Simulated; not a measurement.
# What PBE and PBE0 cost for TmN6H18

TmN6H18 has 25 atoms, and is taken here with a charge of +2 and with spin multiplicity 2. A run at the PBE0-D4/def2-TZVP level (390 basis functions) finished in 5.3 min, on 4 threads of an Arm Neoverse V1, building on an earlier run. Every run below took under ten minutes.

Neighbour distances: Tm–N 2.46 to 2.48 Å, N–H 1.04 Å. Single points, computed with an electronic-structure code. Settings: def2-TZVP (390 functions); unrestricted; no search from other starts; core potential; started from an earlier run. Each one ran with 4 threads of an Arm Neoverse V1.
- PBE-D4: 74 s; energy −1424.73143 hartree
- PBE0-D4: 5.3 min; energy −1424.43129 hartree

No cost ratio is given, because of a start from an earlier run.

The PBE0-D4 run was launched with `dft run in.yaml --threads 4 --pin off --events-out ev --progress --plain --max-ram 6963MiB`.

Each time is the wall time of a single run on a shared host, where other jobs can slow it. The program was a development build of December 2026, and later builds may differ in speed. Results belong to these settings; their convergence is not shown here.
